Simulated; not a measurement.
# GaB2SiH4Cl: results and run times by method

GaB2SiH4Cl has 9 atoms, and is taken here as neutral and with spin multiplicity 1. A run at the r²SCAN-D4/def2-SVP level (116 basis functions) took 2.3 s, on 2 threads of an Intel Xeon Platinum 8259CL (Cascade Lake).

Neighbour distances include: Ga–Cl 2.15 Å, Ga–B 2.09 Å, B–Si 1.86 to 1.89 Å, Ga–H 1.63 Å. Single points, computed with an electronic-structure code. Each run used 2 threads of an Intel Xeon Platinum 8259CL (Cascade Lake).

| Method | Basis | Energy (hartree) | HOMO–LUMO gap (eV) | Wall time | Notes |
| --- | --- | --- | --- | --- | --- |
| r²SCAN-D4 | def2-SVP (116 functions) | −2725.98182 | 2.08 | 2.3 s | no search from other starts |
| HF | STO-3G (50 functions) | −2692.05999 | – | 0.95 s |  |

No cost ratio is given, since the runs differ in settings.

The r²SCAN-D4/def2-SVP run was launched with `dft run input.yaml --threads 2 --pin off --max-ram 4350MiB --events-out events.jsonl --progress --plain --runs-dir runs`.

Times are wall-clock times, each measured once on a host shared with other jobs, which makes it rough. The program was a development build of December 2026, and later builds may differ in speed. Unless noted, its times include a search for a lower state from other starts. The results hold for the settings shown, and need not be converged.
